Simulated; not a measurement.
# CO3S: results and run times by method

CO3S (SMILES O=C1OS1=O) has 5 atoms, and is taken here as neutral and with spin multiplicity 1. A run at the CCSD(T)/def2-TZVP level (161 basis functions) took 1.8 min, on 1 thread of an AMD EPYC (Zen 3).

Neighbour distances: S–O 1.48 to 2.00 Å, C–S 1.92 Å, C–O 1.18 to 1.27 Å. Single points, computed with an electronic-structure code. Each one ran with 1 thread of an AMD EPYC (Zen 3).
- PBE0 (def2-TZVPD, 203 functions; also forces): 11 s; energy −661.61324 hartree, HOMO–LUMO gap 4.19 eV, dipole 2.24 D
- CCSD(T) (def2-TZVP, 161 functions; 9 frozen orbitals): 1.8 min; energy −661.08887 hartree, correlation energy −1.09315 hartree

No ratio is drawn from the two times, since the runs differ in settings.

Another geometry was used too. Neighbour distances: S–O 1.44 to 1.86 Å, C–S 1.86 Å, C–O 1.17 to 1.27 Å. Single point, run with an electronic-structure code. Settings: def2-SVP (74 functions); no search from other starts. r²SCAN-D4 took 2.8 s on 1 thread of an AMD EPYC (Zen 3). Result: energy −661.40219 hartree.

The CCSD(T)/def2-TZVP run was launched with `dft run input.yaml --threads 1 --pin off --max-ram 2610MiB --events-out events.jsonl --progress --plain --runs-dir runs`.

Times are wall-clock times, each measured once on a shared host, where other jobs can slow it. The times of the program are those of a development build of December 2026. Unless noted, its times include a search for a lower state from other starts. The results hold for the settings shown, and need not be converged.
